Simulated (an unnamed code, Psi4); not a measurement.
# Timings for NiF2: PBE, CCSD(T) and more

NiF2 has 3 atoms, and is taken here with a charge of −1 and with spin multiplicity 2. A run at the CCSD(T)/def2-TZVPD level (128 basis functions) finished in 51 s in the unnamed code, on 2 threads of an Intel Xeon Platinum 8488C (Sapphire Rapids), building on an earlier run.

Neighbour distances: Ni–F 1.71 Å. Single points, computed with the unnamed code. Settings: def2-TZVPD (128 functions); unrestricted. Each one ran with 2 threads of an Intel Xeon Platinum 8488C (Sapphire Rapids).

| Method | Energy (hartree) | Correlation energy (hartree) | Wall time | Notes |
| --- | --- | --- | --- | --- |
| PBE-D4 | −1707.82374 | – | 13 s | no search from other starts; started from an earlier run |
| r²SCAN-D4 | −1708.14476 | – | 13 s | no search from other starts; started from an earlier run |
| PBE0-D4 | −1707.80315 | – | 27 s |  |
| CCSD(T) | −1706.99849 | −1.10069 | 51 s | 7 frozen orbitals; no search from other starts; started from an earlier run |

No ratio to PBE-D4 is drawn for r²SCAN-D4, PBE0-D4 or CCSD(T), because of different settings or a start from an earlier run. The highest filled level lies above zero in at least one run, where the extra charge is then held only by the finite basis. ⟨S²⟩ of the unrestricted determinant reaches 1.51, against 0.75 for a pure spin state. The T1 diagnostic reaches 0.067, so coupled cluster is less dependable here than usual.

Another geometry was used too. Neighbour distances: Ni–F 1.68 Å. Single point, run with Psi4 1.11. Settings: aug-cc-pVDZ (105 functions); unrestricted; density fitting for correlation. B2PLYP (7 frozen orbitals) result: energy −1707.85822 hartree.

⟨S²⟩ of the unrestricted determinant reaches 0.97, against 0.75 for a pure spin state.

The CCSD(T)/def2-TZVPD run was launched with `dft run in.yaml --threads 2 --pin off --events-out ev --progress --plain --max-ram 4352MiB`.

Times are wall-clock times, each measured once on a shared host, where other jobs can slow it. The unnamed code was a development build of December 2026, and later builds may differ in speed. Unless noted, its times include a search for a lower state from other starts. Results belong to these settings; their convergence is not shown here.
